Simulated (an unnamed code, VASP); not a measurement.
What HSE06 cost for Ga9Sb2As7

The system is an interface cell of composition Ga9Sb2As7. A run at the HSE06+SOC level (18 atoms, 4×4×1 k mesh) finished in 72 s in the unnamed code, on one NVIDIA GB200 GPU and 8 threads of an Arm Neoverse V2.

Cell: 18 atoms, edges of 4.002, 4.002 and 30.222 Å, angles of 90°, 90° and 120°. Single point with forces, populations and analysis of states, run with the unnamed code. Settings: plane waves to 420 eV with fully relativistic PAW; a 4×4×1 k mesh; noncollinear spin. HSE06+SOC took 72 s on one NVIDIA GB200 GPU and 8 threads of an Arm Neoverse V2. Result: gap 0.04 eV, largest force 0.124 eV/Å.

The cell is the same as above. Single point with forces, stress and fields on a grid, run with VASP 6.6.1. Settings: plane waves to 400 eV with PAW (As, Ga_d, Sb); a 6×6×1 k mesh; no spin polarisation; PBEsol. Result: no gap, largest force 0.024 eV/Å.

The HSE06+SOC run was launched with:
    dft run in.yaml --threads 8 --pin off --max-ram 118750MiB --runs-dir r --events-out ev --progress --plain --backend cuda --devices 0, --max-vram 170GiB

Each time is the wall time of a single run on a shared host, where other jobs can slow it. Other jobs may have used the GPU too. The times of the unnamed code are those of a development build of December 2026. With spin, its times can include a search for a lower state. Gaps lie between the cell's highest filled and lowest empty level on the k mesh. The results hold for the settings shown, and need not be converged.
